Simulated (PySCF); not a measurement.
# The cost of calculations on Ho2O2F2

Ho2O2F2 has 6 atoms, and is taken here as neutral and with spin multiplicity 1. A run at the r²SCAN level (122 basis functions) finished in 13 s in PySCF, on 2 threads of an Arm Neoverse V2, building on an earlier run. Every run below took under a minute.

Neighbour distances: Ho–Ho 3.13 Å, Ho–F 2.03 Å, Ho–O 2.06 Å. Single points with forces, computed with PySCF 2.14.0. Settings: Ho lcecp-1-SVP with ECP56, O def2-SVP, F def2-SVP (122 functions); density fitting; 10 f electrons in the core, outside the multiplicity; started from an earlier run. Hardware for each run: 2 threads of an Arm Neoverse V2.
- BLYP: 9.7 s; energy −425.49098 hartree, HOMO–LUMO gap 3.25 eV
- BP86: 10 s; energy −425.68922 hartree, HOMO–LUMO gap 3.61 eV
- TPSS: 14 s; energy −425.60367 hartree, HOMO–LUMO gap 3.61 eV
- r²SCAN: 13 s; energy −425.44992 hartree, HOMO–LUMO gap 4.12 eV

No ratio to BLYP is drawn for TPSS or r²SCAN, because of a start from an earlier run.

The r²SCAN run was launched with `OMP_NUM_THREADS=2 python run.py`.

Times are wall-clock times, each measured once on a host shared with other jobs, which makes it rough. The results hold for the settings shown, and need not be converged.
